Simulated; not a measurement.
# Si3H5Br at 2 levels of theory: results, times and hardware

Si3H5Br (SMILES [SiH3][SiH]=[SiH]Br) has 9 atoms, and is taken here as neutral and with spin multiplicity 1. A run at the r²SCAN-D4/def2-SVP level (111 basis functions) needed 1.9 s, on 2 threads of an Arm Neoverse V2.

Neighbour distances: Si–Br 2.27 Å, Si–Si 2.23 to 2.30 Å, Si–H 1.46 to 1.49 Å. Single points, computed with an electronic-structure code. Hardware for each run: 2 threads of an Arm Neoverse V2.
- r²SCAN-D4 (def2-SVP, 111 functions; no search from other starts): 1.9 s; energy −3444.94716 hartree
- HF (STO-3G, 50 functions): 0.20 s; energy −3404.35094 hartree

No ratio is drawn from the two times, since the runs differ in settings.

The r²SCAN-D4/def2-SVP run was launched with `dft run input.yaml --threads 2 --pin off --max-ram 4350MiB --events-out events.jsonl --progress --plain --runs-dir runs`.

Times are wall-clock times, each measured once on a host shared with other jobs, which makes it rough. The times of the program are those of a development build of December 2026. Unless noted, its times include a search for a lower state from other starts. The results hold for the settings shown, and need not be converged.
